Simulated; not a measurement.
# Timings for CH4Ge: PBE, RPA@PBE and more

CH4Ge has 6 atoms, and is taken here with a charge of +1 and with spin multiplicity 4, which need not be its ground state. A run at the RPA@PBE/cc-pVTZ level (129 basis functions) needed 7.0 s, on one NVIDIA H100 GPU and 2 threads of an AMD EPYC 7R13 (Zen 3). Every run below took under a minute.

Neighbour distances: Ge–C 1.90 Å, Ge–H 1.54 Å, C–H 1.08 Å. Single points, run with an electronic-structure code.

| Method | Basis | Energy (hartree) | Correlation energy (hartree) | Wall time | Hardware | Notes |
| --- | --- | --- | --- | --- | --- | --- |
| PBE | cc-pVDZ (61 functions) | −2116.51606 | – | 7.5 s | 1 thread, Intel Xeon Platinum 8259CL (Cascade Lake) | unrestricted |
| r²SCAN | cc-pVDZ (61 functions) | −2116.86126 | – | 19 s | 1 thread, Intel Xeon Platinum 8259CL (Cascade Lake) | unrestricted |
| HF | cc-pVDZ (61 functions) | −2115.00462 | – | 6.5 s | 1 thread, Intel Xeon Platinum 8259CL (Cascade Lake) | unrestricted |
| B3LYP | cc-pVDZ (61 functions) | −2116.93679 | – | 12 s | 1 thread, Intel Xeon Platinum 8259CL (Cascade Lake) | unrestricted |
| PBE0 | cc-pVDZ (61 functions) | −2116.57584 | – | 4.5 s | 1 thread, Intel Xeon Platinum 8259CL (Cascade Lake) | unrestricted |
| ωB97M-V | cc-pVDZ (61 functions) | −2116.73102 | – | 16 s | 1 thread, Intel Xeon Platinum 8259CL (Cascade Lake) | unrestricted |
| B2PLYP | cc-pVDZ (61 functions) | −2116.41259 | – | 15 s | 1 thread, Intel Xeon Platinum 8259CL (Cascade Lake) | 15 frozen orbitals; unrestricted |
| MP2 | cc-pVDZ (61 functions) | −2115.18745 | −0.18282 | 7.0 s | 1 thread, Intel Xeon Platinum 8259CL (Cascade Lake) | 10 frozen orbitals; unrestricted; also forces |
| RPA@PBE | cc-pVDZ (61 functions) | −2115.34743 | −0.38933 | 11 s | 1 thread, Intel Xeon Platinum 8259CL (Cascade Lake) | 15 frozen orbitals; unrestricted |
| RPA@PBE | cc-pVTZ (129 functions) | −2115.51038 | −0.47461 | 7.0 s | 1 × NVIDIA H100 + 2 threads, AMD EPYC 7R13 (Zen 3) | 15 frozen orbitals; unrestricted |
| MRCISD+Q(7,5) | 6-31G (46 functions) | −2114.78905 | – | 9.5 s | 1 thread, Intel Xeon Platinum 8259CL (Cascade Lake) | frozen core; restricted open-shell |
| CCSDT | STO-3G (27 functions) | −2091.10249 | −0.08956 | 3.0 s | 1 thread, Intel Xeon Platinum 8259CL (Cascade Lake) | 15 frozen orbitals; restricted open-shell; also forces |

No ratio to PBE/cc-pVDZ is drawn for the higher levels, because of different hardware or settings or searches for a lower state. The T1 diagnostic reaches 0.050, so coupled cluster is less dependable here than usual.

The RPA@PBE/cc-pVTZ run was launched with `dft run in.yaml --threads 2 --pin off --events-out ev --progress --plain --max-ram 24576MiB --backend cuda --devices 0, --max-vram 18GiB`.

Times are wall-clock times, each measured once on a shared host, where other jobs can slow it. Other jobs may have used the GPU too. The program was a development build of December 2026, and later builds may differ in speed. Unless noted, its times include a search for a lower state from other starts. Results belong to these settings; their convergence is not shown here.
